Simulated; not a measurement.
Timings for Sc4BP3: PBE and r²SCAN

The system is a crystal of composition Sc4BP3. A run at the r²SCAN level (8 atoms, 12×12×12 k mesh) finished in 1.9 min, on 1 thread of an Arm Neoverse V2.

Cell: 8 atoms, space group R-3m, edges of 12.362 Å, angles of 17.1°, 17.83 Å³ per atom. Single points with forces and stress, run with an electronic-structure code. Settings: a 12×12×12 k mesh; no spin polarisation. Each run used 1 thread of an Arm Neoverse V2.

Method  Basis        Gap (eV)  Pressure (GPa)  Largest force (eV/Å)  Wall time  Notes
PBE     PAW, 420 eV  none      0.0             0.001                 4.5 min    also bands on a path, DOS, Bader charges, populations and fields on a grid
r²SCAN  PAW, 500 eV  none      0.5             0.096                 1.9 min

No ratio is drawn from the two times, since the runs differ in settings.

The r²SCAN run was launched with:
    dft run input.yaml --threads 1 --pin off --max-ram 2560MiB --backend cpu --events-out ev --progress --plain --runs-dir out

Each time is the wall time of a single run on a shared host, where other jobs can slow it. The times of the program are those of a development build of December 2026. Results belong to these settings; their convergence is not shown here.
